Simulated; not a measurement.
# The cost of calculations on C6H5BS

C6H5BS (SMILES C#CC1=C(S)BC=C1) has 13 atoms, and is taken here as neutral and with spin multiplicity 1. A run at the r²SCAN-D4/def2-SVP level (141 basis functions) finished in 6.9 s, on 2 threads of an AMD EPYC (Zen 3). Every run below took under ten seconds.

Neighbour distances include: C–S 1.75 Å, C–C 1.20 to 1.49 Å, B–C 1.56 to 1.57 Å, S–H 1.33 Å. Single points, run with an electronic-structure code. Each run used 2 threads of an AMD EPYC (Zen 3).
- r²SCAN-D4 (def2-SVP, 141 functions; no search from other starts): 6.9 s; energy −654.06689 hartree, HOMO–LUMO gap 1.16 eV
- HF (STO-3G, 49 functions): 1.2 s; energy −644.73128 hartree

No ratio is drawn from the two times, since the runs differ in settings.

The r²SCAN-D4/def2-SVP run was launched with `dft run input.yaml --threads 2 --pin off --max-ram 5220MiB --events-out events.jsonl --progress --plain --runs-dir runs`.

Times are wall-clock times, each measured once on a host shared with other jobs, which makes it rough. The times of the program are those of a development build of December 2026. Unless noted, its times include a search for a lower state from other starts. Results belong to these settings; their convergence is not shown here.
